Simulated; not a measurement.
# The cost of calculations on B2H3O

B2H3O has 6 atoms, and is taken here as neutral and with spin multiplicity 2. A run at the CCSD(T)/def2-TZVPP level (135 basis functions) took 21 s, on 2 threads of an Intel Xeon.

Neighbour distances: B–O 1.30 to 1.34 Å, B–H 1.20 Å. Single points, run with an electronic-structure code. Settings: def2-TZVPP (135 functions); unrestricted. Each run used 2 threads of an Intel Xeon.

| Method | Energy (hartree) | Correlation energy (hartree) | Wall time | Notes |
| --- | --- | --- | --- | --- |
| PBE-D4 | −126.58620 | – | 2.0 s |  |
| r²SCAN-D4 | −126.68378 | – | 3.6 s |  |
| B3LYP-D4 | −126.77631 | – | 2.3 s |  |
| PBE0-D4 | −126.59903 | – | 2.4 s |  |
| ωB97M-V | −126.69794 | – | 6.0 s |  |
| CCSD(T) | −126.48146 | −0.44804 | 21 s | 3 frozen orbitals |

No ratio to PBE-D4 is drawn for the higher levels, because of different settings or searches for a lower state.

The CCSD(T) run was launched with `dft run in.yaml --threads 2 --pin off --events-out ev --progress --plain --max-ram 4352MiB`.

Each time is the wall time of a single run on a shared host, where other jobs can slow it. The times of the program are those of a development build of December 2026. Unless noted, its times include a search for a lower state from other starts. Results belong to these settings; their convergence is not shown here.
